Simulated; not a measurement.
# NaF2 at 2 levels of theory: results, times and hardware

NaF2 has 3 atoms, and is taken here as neutral and with spin multiplicity 2. A run at the BHLYP-D4/def2-TZVPD level (115 basis functions) needed 5.0 s, on 1 thread of an Arm Neoverse V1.

Neighbour distances: Na–F 2.07 Å. No bond of normal length joins NaF and F, which come within 1.60 Å. Single point with forces, run with an electronic-structure code. Settings: def2-TZVPD (115 functions); unrestricted. BHLYP-D4 took 5.0 s on 1 thread of an Arm Neoverse V1. Result: energy −361.91017 hartree, dipole 9.74 D.

Another geometry was used too. Neighbour distances: Na–F 2.56 Å. No bond of normal length joins F and NaF, which come within 2.06 Å. Single point with forces, computed with an electronic-structure code. Settings: def2-TZVPD (115 functions); unrestricted. HF took 6.8 s on 1 thread of an Arm Neoverse V2. Result: energy −360.74897 hartree, dipole 11.32 D.

The BHLYP-D4 run was launched with `dft run input.yaml --threads 1 --pin off --max-ram 2560MiB --backend cpu --events-out ev --progress --plain --runs-dir out`.

Each time is the wall time of a single run on a shared host, where other jobs can slow it. The times of the program are those of a development build of December 2026. Unless noted, its times include a search for a lower state from other starts. The results hold for the settings shown, and need not be converged.
